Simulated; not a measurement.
# How long does BHLYP take for WH6O2ClF?

WH6O2ClF has 11 atoms, and is taken here as neutral and with spin multiplicity 1. A geometry optimisation at the BHLYP/def2-mTZVP level (143 basis functions) finished in 68 s, on 4 threads of an Arm Neoverse V1.

Neighbour distances at the start include: W–F 1.93 Å, W–O 1.84 to 1.92 Å, W–H 1.68 to 1.70 Å, Cl–H 1.34 Å. No bond of normal length joins WH5O2F and HCl, which come within 2.21 Å. Geometry optimisation, run with an electronic-structure code. Settings: def2-mTZVP (143 functions); core potential. BHLYP took 68 s on 4 threads of an Arm Neoverse V1. Result: energy −781.08025 hartree, dipole 3.36 D.

Neighbour distances at the start include: W–F 1.95 Å, W–O 1.82 to 1.92 Å, W–H 1.67 to 1.70 Å, Cl–H 1.32 Å. No bond of normal length joins WH5O2F and HCl, which come within 2.21 Å. Geometry optimisation, computed with an electronic-structure code. Settings: def2-SVP (122 functions); core potential. HF took 29 s on 2 threads of an Intel Xeon Platinum 8488C (Sapphire Rapids). Result: energy −778.22611 hartree, dipole 2.99 D.

The BHLYP/def2-mTZVP run was launched with `dft run input.yaml --threads 4 --pin off --max-ram 5120MiB --backend cpu --events-out ev --progress --plain --runs-dir out`.

Times are wall-clock times, each measured once on a host shared with other jobs, which makes it rough. The program was a development build of December 2026, and later builds may differ in speed. Unless noted, its times include a search for a lower state from other starts. The results hold for the settings shown, and need not be converged.
